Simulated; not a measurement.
# CO2Pt: results and run times by method

CO2Pt has 4 atoms, and is taken here as neutral and with spin multiplicity 3, which need not be its ground state. A run at the B2PLYP/def2-TZVPPD level needed 12 s, on 4 threads of an AMD EPYC 9R45 (Zen 5). Every run below took under a minute.

Neighbour distances: Pt–O 2.32 Å, Pt–C 1.93 Å, C–O 1.21 to 1.25 Å. Single points, computed with an electronic-structure code. Settings: def2-TZVPPD; unrestricted; core potential. Each run used 4 threads of an AMD EPYC 9R45 (Zen 5).

| Method | Energy (hartree) | Wall time | Notes |
| --- | --- | --- | --- |
| PBE-D4 | −307.78999 | 7.1 s |  |
| r²SCAN-D4 | −307.89100 | 13 s |  |
| B3LYP-D4 | −307.96601 | 4.7 s |  |
| PBE0-D4 | −307.71155 | 4.2 s |  |
| ωB97M-V | −307.77110 | 14 s |  |
| B2PLYP | −307.65682 | 12 s | 3 frozen orbitals |

No ratio to PBE-D4 is drawn for the higher levels, because of searches for a lower state.

The B2PLYP run was launched with `dft run input.yaml --threads 4 --pin off --max-ram 10240MiB --backend cpu --events-out ev --progress --plain --runs-dir out`.

Each time is the wall time of a single run on a host shared with other jobs, which makes it rough. The program was a development build of December 2026, and later builds may differ in speed. Unless noted, its times include a search for a lower state from other starts. Results belong to these settings; their convergence is not shown here.
